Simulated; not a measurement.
# How long does CCSD(T) take for Si2H5O2?

Si2H5O2 (SMILES O[SiH](O)[SiH2]) has 9 atoms, and is taken here as neutral and with spin multiplicity 2. A run at the CCSD(T)/def2-TZVPP level (216 basis functions) took 17 s, on one NVIDIA H100 GPU and 2 threads of an AMD EPYC 7R13 (Zen 3). Every run below took under a minute.

Neighbour distances: Si–Si 2.32 Å, Si–O 1.64 to 1.65 Å, Si–H 1.49 to 1.50 Å, O–H 0.96 Å. Single points, computed with an electronic-structure code. Settings: unrestricted.

| Method | Basis | Energy (hartree) | Correlation energy (hartree) | Dipole (D) | Wall time | Hardware | Notes |
| --- | --- | --- | --- | --- | --- | --- | --- |
| PBE-D4 | def2-TZVPP (216 functions) | −732.11755 | – | 2.52 | 3.8 s | 2 threads, AMD EPYC 7R13 (Zen 3) | also forces |
| r²SCAN-D4 | def2-TZVPP (216 functions) | −732.45319 | – | 2.56 | 7.5 s | 2 threads, AMD EPYC 7R13 (Zen 3) | also forces |
| B3LYP-D4 | def2-TZVPP (216 functions) | −732.63202 | – | 2.59 | 6.5 s | 2 threads, AMD EPYC 7R13 (Zen 3) | also forces |
| PBE0-D4 | def2-TZVPP (216 functions) | −732.17532 | – | – | 4.9 s | 2 threads, AMD EPYC 7R13 (Zen 3) |  |
| ωB97M-V | def2-TZVPP (216 functions) | −732.47873 | – | 2.56 | 15 s | 2 threads, AMD EPYC 7R13 (Zen 3) | also forces |
| B2PLYP | def2-TZVPP (216 functions) | −732.23628 | – | – | 7.5 s | 2 threads, AMD EPYC 7R13 (Zen 3) | 12 frozen orbitals |
| MP2 | def2-QZVPP (404 functions) | −731.44646 | −0.76332 | – | 16 s | 1 × NVIDIA H100 + 2 threads, AMD EPYC 7R13 (Zen 3) | 12 frozen orbitals |
| CCSD(T) | def2-TZVPP (216 functions) | −731.42596 | −0.76853 | – | 17 s | 1 × NVIDIA H100 + 2 threads, AMD EPYC 7R13 (Zen 3) | 12 frozen orbitals |

No ratio to PBE-D4/def2-TZVPP is drawn for the higher levels, because of different hardware or settings or searches for a lower state.

The CCSD(T)/def2-TZVPP run was launched with `dft run in.yaml --threads 2 --pin off --events-out ev --progress --plain --max-ram 32768MiB --backend cuda --devices 0, --max-vram 18GiB`.

Times are wall-clock times, each measured once on a host shared with other jobs, which makes it rough. Other jobs may have used the GPU too. The program was a development build of December 2026, and later builds may differ in speed. Unless noted, its times include a search for a lower state from other starts. The results hold for the settings shown, and need not be converged.
